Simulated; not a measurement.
# GeSiHOF2 at 4 levels of theory: results, times and hardware

GeSiHOF2 (SMILES F[SiH][O][Ge][F]) has 6 atoms, and is taken here as neutral and with spin multiplicity 2. A run at the CCSD(T)/def2-SVP level (97 basis functions) took 16 s, on 2 threads of an Intel Xeon 6975P-C (Granite Rapids).

Neighbour distances include: Ge–F 1.77 Å, Ge–O 1.79 Å, Si–F 1.63 Å, Si–O 1.67 Å. Single points, computed with an electronic-structure code. Settings: unrestricted. Each run used 2 threads of an Intel Xeon 6975P-C (Granite Rapids).
- PBE0 (def2-TZVPD, 226 functions; also forces): 8.1 s; energy −2641.61882 hartree, dipole 2.07 D
- MP2 (def2-TZVPP, 197 functions; 17 frozen orbitals): 6.0 s; energy −2639.95902 hartree, correlation energy −1.05403 hartree
- CCSD(T) (def2-SVP, 97 functions; 17 frozen orbitals): 16 s; energy −2639.03531 hartree, correlation energy −0.86556 hartree

No ratio to PBE0/def2-TZVPD is drawn for MP2/def2-TZVPP or CCSD(T)/def2-SVP, since the runs differ in settings.

Another geometry was used too. Neighbour distances include: Ge–F 1.84 Å, Ge–O 1.75 Å, Si–F 1.62 Å, Si–O 1.61 Å. Single point, run with an electronic-structure code. Settings: def2-SVP (97 functions); unrestricted; no search from other starts. r²SCAN-D4 took 1.6 s on 2 threads of an Intel Xeon 6975P-C (Granite Rapids). Result: energy −2641.39533 hartree.

The CCSD(T)/def2-SVP run was launched with `dft run input.yaml --threads 2 --pin off --max-ram 4350MiB --events-out events.jsonl --progress --plain --runs-dir runs`.

Each time is the wall time of a single run on a shared host, where other jobs can slow it. The program was a development build of December 2026, and later builds may differ in speed. Unless noted, its times include a search for a lower state from other starts. The results hold for the settings shown, and need not be converged.
